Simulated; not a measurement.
# How long does CCSDT(Q) take for CAlCl?

CAlCl has 3 atoms, and is taken here as neutral and with spin multiplicity 3, which need not be its ground state. A run at the CCSDT(Q)/cc-pVTZ level (98 basis functions) finished in 76 s, on one NVIDIA H100 GPU and 2 threads of an AMD EPYC 7R13 (Zen 3). Every run below took under five minutes.

Neighbour distances: Al–Cl 2.09 Å, Al–C 1.93 Å. Single points, run with an electronic-structure code. Settings: unrestricted.

| Method | Basis | Energy (hartree) | Correlation energy (hartree) | Wall time | Hardware | Notes |
| --- | --- | --- | --- | --- | --- | --- |
| PBE | cc-pVTZ (98 functions) | −740.26728 | – | 7.5 s | 1 × NVIDIA H100 + 2 threads, AMD EPYC 7R13 (Zen 3) |  |
| r²SCAN | cc-pVTZ (98 functions) | −740.56120 | – | 4.9 s | 1 × NVIDIA H100 + 2 threads, AMD EPYC 7R13 (Zen 3) |  |
| HF | cc-pVTZ (98 functions) | −739.22333 | – | 6.0 s | 1 thread, AMD EPYC 7R13 (Zen 3) |  |
| B3LYP | cc-pVTZ (98 functions) | −740.67469 | – | 5.5 s | 1 × NVIDIA H100 + 2 threads, AMD EPYC 7R13 (Zen 3) |  |
| PBE0 | cc-pVTZ (98 functions) | −740.32459 | – | 6.0 s | 1 × NVIDIA H100 + 2 threads, AMD EPYC 7R13 (Zen 3) |  |
| ωB97M-V | cc-pVTZ (98 functions) | −740.58973 | – | 7.0 s | 1 × NVIDIA H100 + 2 threads, AMD EPYC 7R13 (Zen 3) |  |
| PBE-QIDH | cc-pVTZ (98 functions) | −740.13920 | – | 9.0 s | 1 × NVIDIA H100 + 2 threads, AMD EPYC 7R13 (Zen 3) | 11 frozen orbitals |
| RPA@PBE | cc-pVTZ (98 functions) | −739.81914 | −0.63081 | 11 s | 1 × NVIDIA H100 + 2 threads, AMD EPYC 7R13 (Zen 3) | 11 frozen orbitals |
| CCSD(T) | cc-pVTZ (98 functions) | −739.62880 | −0.40545 | 33 s | 1 × NVIDIA H100 + 2 threads, AMD EPYC 7R13 (Zen 3) | 11 frozen orbitals |
| CCSD(T) | def2-QZVPP (197 functions) | −739.67121 | −0.43739 | 85 s | 4 threads, Intel Xeon Platinum 8259CL (Cascade Lake) | 11 frozen orbitals |
| CCSDT(Q) | cc-pVTZ (98 functions) | −739.63297 | −0.40962 | 76 s | 1 × NVIDIA H100 + 2 threads, AMD EPYC 7R13 (Zen 3) | 11 frozen orbitals |

No ratio to PBE/cc-pVTZ is drawn for the higher levels, because of different hardware or settings or searches for a lower state. ⟨S²⟩ of the unrestricted determinant reaches 2.35, against 2.00 for a pure spin state. CCSDT(Q)/cc-pVTZ lies 4.17 millihartree below CCSD(T)/cc-pVTZ. The T1 diagnostic reaches 0.066, so coupled cluster is less dependable here than usual.

The CCSDT(Q)/cc-pVTZ run was launched with `dft run in.yaml --threads 2 --pin off --events-out ev --progress --plain --max-ram 24576MiB --backend cuda --devices 0, --max-vram 18GiB`.

Times are wall-clock times, each measured once on a host shared with other jobs, which makes it rough. Other jobs may have used the GPU too. The times of the program are those of a development build of December 2026. Unless noted, its times include a search for a lower state from other starts. The results hold for the settings shown, and need not be converged.
